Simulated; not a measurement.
# The cost of calculations on Cd3

Cd3 has 3 atoms, and is taken here as neutral and with spin multiplicity 1. A run at the PBE0/def2-TZVP level (120 basis functions) needed 0.60 s, on 4 threads of an Intel Xeon 6975P-C (Granite Rapids). Every run below took under ten seconds.

Neighbour distances: Cd–Cd 2.86 Å. Single points, computed with an electronic-structure code. Settings: def2-TZVP (120 functions); core potential. Each one ran with 4 threads of an Intel Xeon 6975P-C (Granite Rapids).

| Method | Energy (hartree) | HOMO–LUMO gap (eV) | Wall time | Notes |
| --- | --- | --- | --- | --- |
| PBE | −503.36208 | 2.07 | 0.45 s | no search from other starts; started from an earlier run |
| r²SCAN | −503.50697 | 2.32 | 0.95 s | no search from other starts; started from an earlier run |
| PBE0 | −503.31727 | 3.10 | 0.60 s |  |

No ratio to PBE is drawn for r²SCAN or PBE0, because of different settings or a start from an earlier run.

The PBE0 run was launched with `dft run in.yaml --threads 4 --pin off --events-out ev --progress --plain --max-ram 3916MiB`.

Each time is the wall time of a single run on a shared host, where other jobs can slow it. The times of the program are those of a development build of December 2026. Unless noted, its times include a search for a lower state from other starts. The results hold for the settings shown, and need not be converged.
